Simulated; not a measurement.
# How long does CCSD(T) take for N2O3?

N2O3 (SMILES N#N.O=[O+][O-]) has 5 atoms, and is taken here as neutral and with spin multiplicity 1. A run at the CCSD(T)/pcseg-1 level (70 basis functions) needed 16 s, on 1 thread of an Intel Xeon at 2.5 GHz (Skylake/Cascade Lake). Every run below took under a minute.

Neighbour distances: O–O 1.25 Å, N–N 1.10 Å. No bond of normal length joins N2 and O3, which come within 2.02 Å. Single points, computed with an electronic-structure code. Settings: pcseg-1 (70 functions). Each one ran with 1 thread of an Intel Xeon at 2.5 GHz (Skylake/Cascade Lake).

| Method | Energy (hartree) | Correlation energy (hartree) | Wall time | Notes |
| --- | --- | --- | --- | --- |
| PBE-D4 | −334.55238 | – | 2.0 s |  |
| PBEsol-D4 | −333.41678 | – | 2.1 s |  |
| B97M-V | −334.74818 | – | 9.1 s |  |
| HF | −333.06656 | – | 2.0 s |  |
| B3LYP | −334.85345 | – | 4.5 s |  |
| ωB97M-V | −334.75914 | – | 13 s |  |
| ωB97X | −334.75821 | – | 8.4 s |  |
| B2PLYP | −334.58029 | – | 6.9 s | 5 frozen orbitals |
| MP2 | −334.01670 | −0.95014 | 6.0 s | 5 frozen orbitals |
| RPA@PBE | −334.33891 | −1.32585 | 4.2 s | 5 frozen orbitals |
| CCSD(T) | −334.03168 | −0.96512 | 16 s | 5 frozen orbitals |

On like hardware and at like settings, ωB97X took about 4.2 times as long as PBE-D4, and RPA@PBE about 2.1 times. No ratio to PBE-D4 is drawn for the other higher levels, because of different settings or possibly different loads on the hosts. MP2 gives 98 % of the correlation energy of CCSD(T). A busy host probably lengthened several of these runs.

The CCSD(T) run was launched with `dft run input.yaml --threads 1 --pin off --max-ram 2610MiB --events-out events.jsonl --progress --plain --runs-dir runs`.

Each time is the wall time of a single run on a host shared with other jobs, which makes it rough. The times of the program are those of a development build of December 2026. Unless noted, its times include a search for a lower state from other starts. Results belong to these settings; their convergence is not shown here.
